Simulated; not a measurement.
# C2H8O2Si2: results and run times by method

C2H8O2Si2 (SMILES C=C[SiH](O)[SiH2]O) has 14 atoms, and is taken here as neutral and with spin multiplicity 1. A run at the CCSD(T)/def2-TZVPP level (320 basis functions) took 4.6 s, on one NVIDIA H100 GPU and 2 threads of an AMD EPYC 7R13 (Zen 3). Every run below took under ten seconds.

Neighbour distances include: Si–Si 2.35 Å, Si–O 1.66 Å, Si–C 1.85 Å, C–C 1.33 Å. Single points, run with an electronic-structure code. Each one ran with one NVIDIA H100 GPU and 2 threads of an AMD EPYC 7R13 (Zen 3).

| Method | Basis | Energy (hartree) | Correlation energy (hartree) | HOMO–LUMO gap (eV) | Dipole (D) | Wall time | Notes |
| --- | --- | --- | --- | --- | --- | --- | --- |
| PBE-D4 | def2-TZVPP (320 functions) | −810.07883 | – | 4.48 | 1.03 | 2.4 s | also forces |
| r²SCAN-D4 | def2-TZVPP (320 functions) | −810.46934 | – | 5.00 | 1.09 | 3.0 s | also forces |
| B3LYP-D4 | def2-TZVPP (320 functions) | −810.71222 | – | 6.21 | 1.14 | 2.9 s | also forces |
| PBE0-D4 | def2-TZVPP (320 functions) | −810.14699 | – | 6.60 | – | 2.2 s |  |
| ωB97X-V | def2-TZVPP (320 functions) | −810.47728 | – | 10.96 | – | 3.0 s |  |
| B2PLYP | def2-TZVPP (320 functions) | −810.23222 | – | – | – | 2.7 s | 14 frozen orbitals |
| MP2 | def2-QZVPP (608 functions) | −809.33530 | −1.12509 | – | – | 4.4 s | 14 frozen orbitals |
| CCSD(T) | def2-TZVPP (320 functions) | −809.32204 | −1.14106 | – | – | 4.6 s | 14 frozen orbitals |

No ratio to PBE-D4/def2-TZVPP is drawn for the higher levels, because of different settings or a GPU on a shared host.

The CCSD(T)/def2-TZVPP run was launched with `dft run in.yaml --threads 2 --pin off --events-out ev --progress --plain --max-ram 22528MiB --backend cuda --devices 0, --max-vram 18GiB`.

Times are wall-clock times, each measured once on a host shared with other jobs, which makes it rough. Other jobs may have used the GPU too. The program was a development build of December 2026, and later builds may differ in speed. Unless noted, its times include a search for a lower state from other starts. Results belong to these settings; their convergence is not shown here.
